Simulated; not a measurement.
# CH3ClFNOW: results and run times by method

CH3ClFNOW has 9 atoms, and is taken here with a charge of +1 and with spin multiplicity 2. A run at the CCSD(T)/def2-TZVPP level (264 basis functions) needed 40 s, on one NVIDIA H100 GPU and 2 threads of an AMD EPYC 7R13 (Zen 3). Every run below took under five minutes.

Neighbour distances include: W–Cl 2.27 Å, W–F 1.87 Å, W–O 1.70 Å, W–N 1.74 Å. Single points, computed with an electronic-structure code. Settings: unrestricted; core potential.

| Method | Basis | Energy (hartree) | Correlation energy (hartree) | Wall time | Hardware | Notes |
| --- | --- | --- | --- | --- | --- | --- |
| PBE-D4 | def2-TZVPP (264 functions) | −796.60519 | – | 19 s | 2 threads, AMD EPYC 7R13 (Zen 3) |  |
| r²SCAN-D4 | def2-TZVPP (264 functions) | −796.90035 | – | 35 s | 2 threads, AMD EPYC 7R13 (Zen 3) |  |
| B3LYP-D4 | def2-TZVPP (264 functions) | −797.05289 | – | 28 s | 2 threads, AMD EPYC 7R13 (Zen 3) |  |
| PBE0-D4 | def2-TZVPP (264 functions) | −796.55688 | – | 27 s | 2 threads, AMD EPYC 7R13 (Zen 3) |  |
| ωB97M-V | def2-TZVPP (264 functions) | −796.78865 | – | 1.9 min | 2 threads, AMD EPYC 7R13 (Zen 3) |  |
| B2PLYP | def2-TZVPP (264 functions) | −796.58553 | – | 88 s | 2 threads, AMD EPYC 7R13 (Zen 3) | 9 frozen orbitals |
| MP2 | def2-QZVPP (469 functions) | −795.85314 | −1.61339 | 25 s | 1 × NVIDIA H100 + 2 threads, AMD EPYC 7R13 (Zen 3) | 9 frozen orbitals |
| CCSD(T) | def2-TZVPP (264 functions) | −795.78177 | −1.56878 | 40 s | 1 × NVIDIA H100 + 2 threads, AMD EPYC 7R13 (Zen 3) | 9 frozen orbitals |

No ratio to PBE-D4/def2-TZVPP is drawn for the higher levels, because of different hardware or settings or searches for a lower state. ⟨S²⟩ of the unrestricted determinant reaches 1.17, against 0.75 for a pure spin state.

The CCSD(T)/def2-TZVPP run was launched with `dft run in.yaml --threads 2 --pin off --events-out ev --progress --plain --max-ram 22528MiB --backend cuda --devices 0, --max-vram 18GiB`.

Times are wall-clock times, each measured once on a shared host, where other jobs can slow it. Other jobs may have used the GPU too. The program was a development build of December 2026, and later builds may differ in speed. Unless noted, its times include a search for a lower state from other starts. The results hold for the settings shown, and need not be converged.
